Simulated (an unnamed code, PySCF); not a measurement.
# Timings for C6H4O3: r²SCAN, CCSD(T) and more

C6H4O3 (SMILES C=CC1=CC(=O)OC1=O) has 13 atoms, and is taken here as neutral and with spin multiplicity 1. A run at the CCSD(T)/def2-SVP level (146 basis functions) finished in 47 s in the unnamed code, on 4 threads of an Arm Neoverse V1.

Neighbour distances: C–O 1.19 to 1.39 Å, C–C 1.34 to 1.51 Å, C–H 1.09 Å. Single points, run with the unnamed code. Each one ran with 4 threads of an Arm Neoverse V1.

| Method | Basis | Energy (hartree) | Correlation energy (hartree) | Wall time | Notes |
| --- | --- | --- | --- | --- | --- |
| MP2 | def2-TZVPP (335 functions) | −455.89742 | −1.59941 | 10 s | 9 frozen orbitals |
| CCSD(T) | def2-SVP (146 functions) | −455.15039 | −1.38418 | 47 s | 9 frozen orbitals |

No ratio is drawn from the two times, since the runs differ in settings.

Another geometry was used too. Neighbour distances: C–O 1.19 to 1.38 Å, C–C 1.33 to 1.50 Å, C–H 1.07 to 1.08 Å. TDDFT calculation with polarisability, computed with PySCF 2.14.0 (with in-house routines). Settings: def2-SVPD (221 functions); density fitting; PBE0 (6 singlets and 2 triplets). Result: lowest singlet excitation 3.71 eV, HOMO–LUMO gap 4.81 eV.

Another geometry was used too. Neighbour distances: C–O 1.19 to 1.39 Å, C–C 1.33 to 1.50 Å, C–H 1.07 to 1.08 Å. Single point, run with the unnamed code. Settings: def2-SVP (146 functions); no search from other starts. r²SCAN-D4 took 2.1 s on 4 threads of an Arm Neoverse V1. Result: energy −456.12409 hartree.

The CCSD(T)/def2-SVP run was launched with `dft run input.yaml --threads 4 --pin off --max-ram 7830MiB --events-out events.jsonl --progress --plain --runs-dir runs`.

Each time is the wall time of a single run on a host shared with other jobs, which makes it rough. The unnamed code was a development build of December 2026, and later builds may differ in speed. Unless noted, its times include a search for a lower state from other starts. Results belong to these settings; their convergence is not shown here.
